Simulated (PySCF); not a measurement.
# The cost of calculations on C4H4N2O

C4H4N2O (SMILES O=Cn1ccnc1) has 11 atoms, and is taken here as neutral and with spin multiplicity 1. An NMR calculation at the PBE0/pcSseg-1 level (139 basis functions) needed 15 s in PySCF, on 1 thread of an Arm Neoverse V2.

Neighbour distances: C–O 1.20 Å, C–N 1.29 to 1.38 Å, C–C 1.36 Å, C–H 1.07 to 1.11 Å. NMR calculations, run with PySCF 2.14.0 (with in-house routines). Settings: density fitting. Each run used 1 thread of an Arm Neoverse V2.

| Method | Basis | Mean C shielding (ppm) | Mean H shielding (ppm) | HOMO–LUMO gap (eV) | Wall time | Notes |
| --- | --- | --- | --- | --- | --- | --- |
| PW91 | cc-pVDZ (118 functions) | 64.3 | 23.80 | 3.76 | 13 s | continuum solvent, chloroform; also field gradients and a triplet excitation |
| PBE0 | pcSseg-1 (139 functions) | 46.9 | 23.78 | 5.83 | 15 s | also field gradients and fields on a grid |
| ωB97X-D | 6-311G** (150 functions) | 50.9 | 24.25 | 9.46 | 14 s |  |

No ratio to PW91/cc-pVDZ is drawn for PBE0/pcSseg-1 or ωB97X-D/6-311G**, since the runs differ in settings.

Each time is the wall time of a single run on a host shared with other jobs, which makes it rough. The results hold for the settings shown, and need not be converged.
